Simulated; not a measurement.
# C4H9F2In at 11 levels of theory: results, times and hardware

C4H9F2In (SMILES CC(C)[CH2][In]([F])[F]) has 16 atoms, and is taken here as neutral and with spin multiplicity 1. A run at the CCSD(T)/def2-SVP level (155 basis functions) finished in 75 s, on 4 threads of an Arm Neoverse V1. Every run below took under five minutes.

Neighbour distances: In–F 1.95 Å, In–C 2.14 Å, C–C 1.52 Å, C–H 1.09 to 1.10 Å. Single points, computed with an electronic-structure code. Settings: core potential. Each one ran with 4 threads of an Arm Neoverse V1.

| Method | Basis | Energy (hartree) | Correlation energy (hartree) | HOMO–LUMO gap (eV) | Dipole (D) | Wall time | Notes |
| --- | --- | --- | --- | --- | --- | --- | --- |
| BLYP-D4 | def2-TZVPP (362 functions) | −547.76159 | – | 4.76 | – | 6.0 s |  |
| revPBE-D4 | def2-TZVPP (362 functions) | −547.85467 | – | 4.88 | – | 6.0 s |  |
| B97M-V | def2-TZVPP (362 functions) | −547.82344 | – | 5.21 | – | 26 s |  |
| r²SCAN-D4 | def2-TZVPP (362 functions) | −547.78198 | – | 5.35 | 5.26 | 13 s | also forces |
| CAM-B3LYP-D4 | def2-TZVPP (362 functions) | −547.73918 | – | 9.26 | – | 12 s |  |
| HSE06-D4 | def2-TZVPP (362 functions) | −547.48884 | – | 6.26 | – | 11 s |  |
| PBE0-D4 | def2-TZVPP (362 functions) | −547.50910 | – | 7.02 | – | 10 s |  |
| PBE-QIDH | def2-TZVPP (362 functions) | −547.25338 | – | – | – | 19 s | 10 frozen orbitals |
| MP2 | def2-TZVPP (362 functions) | −546.50771 | −1.49769 | – | – | 12 s | 10 frozen orbitals |
| RPA@PBE | def2-TZVPP (362 functions) | −547.24674 | −2.33211 | – | – | 22 s | 10 frozen orbitals |
| CCSD(T) | def2-SVP (155 functions) | −545.70446 | −1.13048 | – | – | 75 s | 10 frozen orbitals |

With matching settings and hardware, PBE-QIDH/def2-TZVPP took about 3.1 times as long as BLYP-D4/def2-TZVPP, MP2/def2-TZVPP about 2.0 times and RPA@PBE/def2-TZVPP about 3.6 times. No ratio to BLYP-D4/def2-TZVPP is drawn for r²SCAN-D4/def2-TZVPP or CCSD(T)/def2-SVP, since the runs differ in settings.

The CCSD(T)/def2-SVP run was launched with `dft run in.yaml --threads 4 --pin off --events-out ev --progress --plain --max-ram 11315MiB`.

Times are wall-clock times, each measured once on a host shared with other jobs, which makes it rough. The times of the program are those of a development build of December 2026. Unless noted, its times include a search for a lower state from other starts. The results hold for the settings shown, and need not be converged.
